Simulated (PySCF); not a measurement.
# What revPBE and M06-L cost for TmH2OCl3

TmH2OCl3 has 7 atoms, and is taken here with a charge of −1 and with spin multiplicity 1. A run at the M06-L level (109 basis functions) took 8.5 s in PySCF, on 2 threads of an Arm Neoverse V1, building on an earlier run.

Neighbour distances: Tm–Cl 2.65 to 2.70 Å, Tm–O 2.55 Å, Tm–H 2.66 Å, O–H 0.98 Å. Single points with forces, computed with PySCF 2.14.0. Settings: Tm lcecp-0-SVP with ECP59, Cl def2-SVP, O def2-SVP, H def2-SVP (109 functions); density fitting; 13 f electrons in the core, outside the multiplicity; started from an earlier run. Each run used 2 threads of an Arm Neoverse V1.
- revPBE: 5.8 s; energy −1489.12412 hartree, HOMO–LUMO gap 4.72 eV
- M06-L: 8.5 s; energy −1489.41196 hartree, HOMO–LUMO gap 5.88 eV

No cost ratio is given, because of a start from an earlier run.

The M06-L run was launched with `OMP_NUM_THREADS=2 python run.py`.

Times are wall-clock times, each measured once on a shared host, where other jobs can slow it. Results belong to these settings; their convergence is not shown here.
